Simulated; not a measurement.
# How long does B3LYP5 take for C3H5FO?

C3H5FO (SMILES CC1OC1F) has 10 atoms, and is taken here as neutral and with spin multiplicity 3, which need not be its ground state. A run at the B3LYP5/ANO-RCC-VTZP level (220 basis functions) needed 39 s, on 4 threads of an Arm Neoverse V1. Every run below took under a minute.

Neighbour distances: C–F 1.36 Å, C–O 1.37 to 1.42 Å, C–C 1.46 to 1.51 Å, C–H 1.09 Å. Single point, run with an electronic-structure code. Settings: def2-SVP (95 functions); unrestricted; no search from other starts. r²SCAN-D4 took 5.4 s on 2 threads of an Intel Xeon at 2.5 GHz (Skylake/Cascade Lake). Result: energy −291.67834 hartree.

Another geometry was used too. Neighbour distances: C–F 1.31 Å, C–O 1.36 to 1.42 Å, C–C 1.43 to 1.51 Å, C–H 1.07 to 1.14 Å. The geometry need not be a minimum. Single point with forces, computed with an electronic-structure code. Settings: ANO-RCC-VTZP (220 functions); unrestricted. B3LYP5 took 39 s on 4 threads of an Arm Neoverse V1. Result: energy −292.25471 hartree, dipole 2.12 D.

The B3LYP5/ANO-RCC-VTZP run was launched with `dft run in.yaml --threads 4 --pin off --events-out ev --progress --plain --max-ram 10444MiB`.

Each time is the wall time of a single run on a host shared with other jobs, which makes it rough. The times of the program are those of a development build of December 2026. Unless noted, its times include a search for a lower state from other starts. The results hold for the settings shown, and need not be converged.
